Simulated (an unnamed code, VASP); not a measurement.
# What PBE and HSE06 cost for Hf7O16

The system is a supercell of composition Hf7O16 with a charge of −2 per cell. A run at the HSE06 level (23 atoms, 1×1×1 shifted k mesh) took 36 s in the unnamed code, on one NVIDIA H100 GPU and 2 threads of an AMD EPYC 7R13 (Zen 3), building on an earlier run.

Cell: 23 atoms, edges of 7.192, 7.352 and 7.330 Å, angles of 58.7°, 60.8° and 60.5°, 11.91 Å³ per atom. Single points with forces, run with the unnamed code. Settings: a 1×1×1 shifted k mesh; spin-polarised; total moment held. Each run used one NVIDIA H100 GPU and 2 threads of an AMD EPYC 7R13 (Zen 3).
- PBE (plane waves to 550 eV with PAW (an earlier set)): 5.7 s; gap 0.11 eV, largest force 0.023 eV/Å, net moment 2.00 μB
- r²SCAN (plane waves to 500 eV with PAW (an earlier set)): 4.7 s; gap 0.15 eV, largest force 0.649 eV/Å, net moment 2.00 μB
- HSE06 (plane waves to 420 eV with PAW (an earlier set); started from an earlier run; also populations, field gradients and analysis of states): 36 s; gap 0.81 eV, largest force 2.095 eV/Å, net moment 2.00 μB

No ratio to PBE is drawn for r²SCAN or HSE06, since the runs differ in settings. At one k point in this cell, the results of HSE06 may be off.

Cell: 23 atoms, edges of 7.192, 7.352 and 7.330 Å, angles of 58.7°, 60.8° and 60.5°, 11.91 Å³ per atom. Its atoms' positions may differ from those above. Single points with forces and stress, run with VASP 6.6.1. Settings: a 1×1×1 shifted k mesh; no spin polarisation; symmetry off. Each one ran with 1 MPI rank on an AMD EPYC (Zen 5).
- PBE (plane waves to 520 eV with PAW (Hf_pv, O)): largest force 0.153 eV/Å
- r²SCAN (plane waves to 580 eV with PAW (Hf_pv, O)): largest force 0.414 eV/Å
- HSE06 (plane waves to 520 eV with PAW (Hf_pv, O); PRECFOCK = Fast): largest force 0.493 eV/Å

Each step of the HSE06 (VASP) run was launched with `mpirun -np 1 vasp_std > vasp.out`.

Times are wall-clock times, each measured once on a host shared with other jobs, which makes it rough. Other jobs may have used the GPU too. The times of the unnamed code are those of a development build of December 2026. With spin, its times can include a search for a lower state. Gaps lie between the cell's highest filled and lowest empty level on the k mesh. The 1×1×1 mesh is coarse, and a denser one would cost more. Results belong to these settings; their convergence is not shown here.
